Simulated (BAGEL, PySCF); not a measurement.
# Timings for CH7BP: HF and M06-2X

CH7BP (SMILES C[BH2-]P) has 10 atoms, and is taken here with a charge of −1 and with spin multiplicity 3, which need not be its ground state. A run at the M06-2X/6-311++G(2d,2p) level (159 basis functions) finished in 5.8 min in PySCF, on 1 thread of an Arm Neoverse V1.

Neighbour distances include: B–P 2.02 Å, B–C 1.64 Å, P–H 1.39 Å, C–H 1.09 Å. Single point, computed with PySCF 2.14.0. Settings: 6-311++G(2d,2p) (159 functions); unrestricted. M06-2X took 5.8 min on 1 thread of an Arm Neoverse V1. Result: energy −408.37621 hartree.

The highest filled level lies above zero in at least one run, where the extra charge is then held only by the finite basis.

The geometry is the same as above. Single point, run with BAGEL 1.2.2. Settings: def2-SVPD (120 functions); restricted open-shell; density fitting with qzvpp-jkfit. HF took 4.2 s on 1 thread of an Arm Neoverse V1. Result: energy −407.04929 hartree.

The M06-2X/6-311++G(2d,2p) run was launched with `OMP_NUM_THREADS=1 python calc.py`.

Each time is the wall time of a single run on a host shared with other jobs, which makes it rough. The results hold for the settings shown, and need not be converged.
